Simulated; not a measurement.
C3H6AlF: results and run times by method

C3H6AlF (SMILES C[C]([AlH2])=CF) has 11 atoms, and is taken here as neutral and with spin multiplicity 1. A run at the CCSD(T)/def2-TZVPP level (250 basis functions) needed 2.1 min, on 4 threads of an Arm Neoverse V1. Every run below took under five minutes.

Neighbour distances include: Al–C 1.94 Å, C–F 1.34 Å, C–C 1.33 to 1.50 Å, Al–H 1.59 Å. Single points, run with an electronic-structure code. Each one ran with 4 threads of an Arm Neoverse V1.

Method     Basis                       Energy (hartree)  Correlation energy (hartree)  HOMO–LUMO gap (eV)  Dipole (D)  Wall time  Notes
PBE-D4     def2-TZVPP (250 functions)  −459.86869        –                             4.06                0.45        2.5 s      also forces
r²SCAN-D4  def2-TZVPP (250 functions)  −460.11674        –                             4.54                0.50        4.7 s      also forces
PBE0-D4    def2-TZVPP (250 functions)  −459.90593        –                             5.97                –           2.7 s
ωB97M-V    def2-TZVPP (250 functions)  −460.15375        –                             9.82                0.62        11 s       also forces
ωB97X-V    def2-TZVPP (250 functions)  −460.15001        –                             10.16               –           7.5 s
B2PLYP     def2-TZVPP (250 functions)  −459.97722        –                             –                   –           4.8 s      9 frozen orbitals
MP2        def2-QZVPP (478 functions)  −459.41292        −0.88338                      –                   –           21 s       9 frozen orbitals
CCSD(T)    def2-TZVPP (250 functions)  −459.40834        −0.89560                      –                   –           2.1 min    9 frozen orbitals

On like hardware and at like settings, r²SCAN-D4/def2-TZVPP took about 1.9 times as long as PBE-D4/def2-TZVPP, and ωB97M-V/def2-TZVPP about 4.3 times. No ratio to PBE-D4/def2-TZVPP is drawn for the other higher levels, since the runs differ in settings.

The CCSD(T)/def2-TZVPP run was launched with:
    dft run in.yaml --threads 4 --pin off --events-out ev --progress --plain --max-ram 10444MiB

Times are wall-clock times, each measured once on a host shared with other jobs, which makes it rough. The times of the program are those of a development build of December 2026. Unless noted, its times include a search for a lower state from other starts. Results belong to these settings; their convergence is not shown here.
